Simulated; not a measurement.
# The cost of calculations on CH3BF3Ge

CH3BF3Ge (SMILES [CH3][Ge+]([F])[B](F)F) has 9 atoms, and is taken here with a charge of +1 and with spin multiplicity 3, which need not be its ground state. A run at the PBE0/def2-SVPD level (171 basis functions) took 6.3 s, on 2 threads of an Intel Xeon 6975P-C (Granite Rapids).

Neighbour distances include: Ge–F 1.71 Å, Ge–C 1.92 Å, B–Ge 2.14 Å, B–F 1.29 Å. Single point, run with an electronic-structure code. Settings: def2-SVPD (171 functions); unrestricted. PBE0 took 6.3 s on 2 threads of an Intel Xeon 6975P-C (Granite Rapids). Result: energy −2439.83332 hartree.

Another geometry was used too. Neighbour distances include: Ge–F 1.73 Å, Ge–C 2.00 Å, B–Ge 2.23 Å, B–F 1.27 to 1.28 Å. Single point, run with an electronic-structure code. Settings: def2-SVP (117 functions); unrestricted; no search from other starts. r²SCAN-D4 took 1.2 s on 4 threads of an Intel Xeon 6975P-C (Granite Rapids). Result: energy −2440.29317 hartree.

The PBE0/def2-SVPD run was launched with `dft run input.yaml --threads 2 --pin off --max-ram 5220MiB --events-out events.jsonl --progress --plain --runs-dir runs`.

Times are wall-clock times, each measured once on a shared host, where other jobs can slow it. The program was a development build of December 2026, and later builds may differ in speed. Unless noted, its times include a search for a lower state from other starts. Results belong to these settings; their convergence is not shown here.
